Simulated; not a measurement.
# How long does r²SCAN take for AlSiPH7?

AlSiPH7 (SMILES [SiH3][AlH][PH3]) has 10 atoms, and is taken here as neutral and with spin multiplicity 2. A run at the r²SCAN-D4/def2-SVP level (89 basis functions) needed 3.9 s, on 2 threads of an Intel Xeon Platinum 8259CL (Cascade Lake). Every run below took under ten seconds.

Neighbour distances include: Al–P 2.49 Å, Al–Si 2.47 Å, P–H 1.39 to 1.43 Å, Si–H 1.48 to 1.49 Å. Single points, computed with an electronic-structure code. Settings: unrestricted. Each one ran with 2 threads of an Intel Xeon Platinum 8259CL (Cascade Lake).
- r²SCAN-D4 (def2-SVP, 89 functions; no search from other starts): 3.9 s; energy −877.02602 hartree
- HF (STO-3G, 34 functions): 0.39 s; energy −865.46808 hartree

No cost ratio is given, since the runs differ in settings.

The r²SCAN-D4/def2-SVP run was launched with `dft run input.yaml --threads 2 --pin off --max-ram 4350MiB --events-out events.jsonl --progress --plain --runs-dir runs`.

Times are wall-clock times, each measured once on a host shared with other jobs, which makes it rough. The times of the program are those of a development build of December 2026. Unless noted, its times include a search for a lower state from other starts. Results belong to these settings; their convergence is not shown here.
